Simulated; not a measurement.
# What LDA and CCSD(T) cost for CH6AlNSi

CH6AlNSi (SMILES C[N]1[AlH][SiH2]1) has 10 atoms, and is taken here as neutral and with spin multiplicity 1. A run at the CCSD(T)/def2-TZVPP level (230 basis functions) needed 91 s, on 2 threads of an Arm Neoverse V1.

Neighbour distances include: Al–Si 2.29 Å, Si–N 1.77 Å, Al–N 1.77 Å, C–N 1.44 Å. Single points, computed with an electronic-structure code. Each one ran with 2 threads of an Arm Neoverse V1.

| Method | Basis | Energy (hartree) | Correlation energy (hartree) | HOMO–LUMO gap (eV) | Dipole (D) | Wall time | Notes |
| --- | --- | --- | --- | --- | --- | --- | --- |
| LDA | def2-TZVPP (230 functions) | −625.37656 | – | 3.64 | – | 1.8 s |  |
| revPBE-D4 | def2-TZVPP (230 functions) | −628.31175 | – | 3.77 | – | 3.0 s |  |
| B97M-V | def2-TZVPP (230 functions) | −628.29496 | – | 4.10 | – | 15 s |  |
| r²SCAN-D4 | def2-TZVPP (230 functions) | −628.32301 | – | 4.18 | 1.25 | 7.0 s | also forces |
| HSE06-D4 | def2-TZVPP (230 functions) | −628.06743 | – | 4.69 | – | 4.6 s |  |
| PBE0-D4 | def2-TZVPP (230 functions) | −628.08591 | – | 5.45 | – | 4.1 s |  |
| r²SCAN0-D4 | def2-TZVPP (230 functions) | −628.30259 | – | 5.72 | – | 7.0 s |  |
| B2PLYP | def2-TZVPP (230 functions) | −628.11008 | – | – | – | 8.0 s | 12 frozen orbitals |
| MP2 | def2-QZVPP (434 functions) | −627.34183 | −0.62215 | – | – | 27 s | 12 frozen orbitals |
| RPA@PBE | def2-TZVPP (230 functions) | −627.66261 | −1.01698 | – | – | 7.5 s | 12 frozen orbitals |
| CCSD(T) | def2-TZVPP (230 functions) | −627.34981 | −0.65076 | – | – | 91 s | 12 frozen orbitals |

At the same numerical settings on the same kind of machine, B2PLYP/def2-TZVPP took about 4.5 times as long as LDA/def2-TZVPP, RPA@PBE/def2-TZVPP about 4.2 times and CCSD(T)/def2-TZVPP about 50 times. No ratio to LDA/def2-TZVPP is drawn for r²SCAN-D4/def2-TZVPP or MP2/def2-QZVPP, since the runs differ in settings.

Neighbour distances at the start include: Al–Si 2.32 Å, Si–N 1.81 Å, Al–N 1.80 Å, C–N 1.45 Å. Geometry optimisations, computed with an electronic-structure code. Settings: def2-TZVP (172 functions).

| Method | Energy (hartree) | Dipole (D) | Wall time | Hardware |
| --- | --- | --- | --- | --- |
| r²SCAN-D4 | −628.32103 | 1.25 | 3.3 min | 1 thread, Intel Xeon at 2.5 GHz (Skylake/Cascade Lake) |
| PBE0-D4 | −628.08434 | 1.23 | 1.7 min | 1 thread, Arm Neoverse V2 |

No cost ratio is given, since the runs differ in hardware.

The CCSD(T)/def2-TZVPP run was launched with `dft run in.yaml --threads 2 --pin off --events-out ev --progress --plain --max-ram 4352MiB`.

Each time is the wall time of a single run on a shared host, where other jobs can slow it. The times of the program are those of a development build of December 2026. Unless noted, its times include a search for a lower state from other starts. Results belong to these settings; their convergence is not shown here.
